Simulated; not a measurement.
# What r²SCAN and CCSD(T) cost for C4H7GeNS

C4H7GeNS (SMILES Nc1csc[c]1[GeH3]) has 14 atoms, and is taken here as neutral and with spin multiplicity 1. A run at the CCSD(T)/def2-SVP level (155 basis functions) finished in 2.1 min, on 2 threads of an Intel Xeon at 2.5 GHz (Skylake/Cascade Lake).

Neighbour distances include: Ge–C 1.94 Å, C–S 1.73 to 1.74 Å, C–N 1.40 Å, C–C 1.37 to 1.45 Å. Single points, run with an electronic-structure code. Each one ran with 2 threads of an Intel Xeon at 2.5 GHz (Skylake/Cascade Lake).

| Method | Basis | Energy (hartree) | Correlation energy (hartree) | Wall time | Notes |
| --- | --- | --- | --- | --- | --- |
| MP2 | def2-TZVPP (343 functions) | −2684.24287 | −1.28686 | 62 s | 19 frozen orbitals |
| CCSD(T) | def2-SVP (155 functions) | −2683.46691 | −1.15004 | 2.1 min | 19 frozen orbitals |

No cost ratio is given, since the runs differ in settings.

Another geometry was used too. Neighbour distances include: Ge–C 1.93 Å, C–S 1.72 to 1.73 Å, C–N 1.39 Å, C–C 1.36 to 1.43 Å. Single point, computed with an electronic-structure code. Settings: def2-SVP (155 functions); no search from other starts. r²SCAN-D4 took 8.7 s on 2 threads of an Intel Xeon at 2.5 GHz (Skylake/Cascade Lake). Result: energy −2685.87281 hartree, HOMO–LUMO gap 4.02 eV.

The CCSD(T)/def2-SVP run was launched with `dft run input.yaml --threads 2 --pin off --max-ram 5220MiB --events-out events.jsonl --progress --plain --runs-dir runs`.

Times are wall-clock times, each measured once on a host shared with other jobs, which makes it rough. The times of the program are those of a development build of December 2026. Unless noted, its times include a search for a lower state from other starts. Results belong to these settings; their convergence is not shown here.
